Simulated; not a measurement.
# C2H6F2Si: results and run times by method

C2H6F2Si (SMILES CC(F)(F)[SiH3]) has 11 atoms, and is taken here as neutral and with spin multiplicity 1. A run at the CCSD(T)/def2-TZVPP level (250 basis functions) finished in 3.0 min, on 4 threads of an Arm Neoverse V1. Every run below took under five minutes.

Neighbour distances include: Si–C 1.93 Å, C–F 1.38 Å, C–C 1.50 Å, Si–H 1.48 Å. Single points, computed with an electronic-structure code. Each one ran with 4 threads of an Arm Neoverse V1.

| Method | Basis | Energy (hartree) | Correlation energy (hartree) | HOMO–LUMO gap (eV) | Dipole (D) | Wall time | Notes |
| --- | --- | --- | --- | --- | --- | --- | --- |
| LDA | def2-TZVPP (250 functions) | −565.93693 | – | 6.51 | – | 1.2 s |  |
| revPBE-D4 | def2-TZVPP (250 functions) | −568.98907 | – | 6.64 | – | 1.9 s |  |
| B97M-V | def2-TZVPP (250 functions) | −568.97485 | – | 7.19 | – | 9.5 s |  |
| r²SCAN-D4 | def2-TZVPP (250 functions) | −568.96577 | – | 7.34 | 1.98 | 4.6 s | also forces |
| HSE06-D4 | def2-TZVPP (250 functions) | −568.69622 | – | 8.15 | – | 3.2 s |  |
| PBE0-D4 | def2-TZVPP (250 functions) | −568.71627 | – | 8.92 | – | 2.9 s |  |
| r²SCAN0-D4 | def2-TZVPP (250 functions) | −568.92774 | – | 9.41 | – | 4.8 s |  |
| B2PLYP | def2-TZVPP (250 functions) | −568.81833 | – | – | – | 5.5 s | 9 frozen orbitals |
| MP2 | def2-QZVPP (478 functions) | −568.22794 | −1.04558 | – | – | 22 s | 9 frozen orbitals |
| RPA@PBE | def2-TZVPP (250 functions) | −568.66253 | −1.56886 | – | – | 4.9 s | 9 frozen orbitals |
| CCSD(T) | def2-TZVPP (250 functions) | −568.20134 | −1.04028 | – | – | 3.0 min | 9 frozen orbitals |

At the same numerical settings on the same kind of machine, B2PLYP/def2-TZVPP took about 4.4 times as long as LDA/def2-TZVPP, RPA@PBE/def2-TZVPP about 3.9 times and CCSD(T)/def2-TZVPP about 140 times. No ratio to LDA/def2-TZVPP is drawn for r²SCAN-D4/def2-TZVPP or MP2/def2-QZVPP, since the runs differ in settings.

The CCSD(T)/def2-TZVPP run was launched with `dft run in.yaml --threads 4 --pin off --events-out ev --progress --plain --max-ram 10444MiB`.

Each time is the wall time of a single run on a host shared with other jobs, which makes it rough. The program was a development build of December 2026, and later builds may differ in speed. Unless noted, its times include a search for a lower state from other starts. Results belong to these settings; their convergence is not shown here.
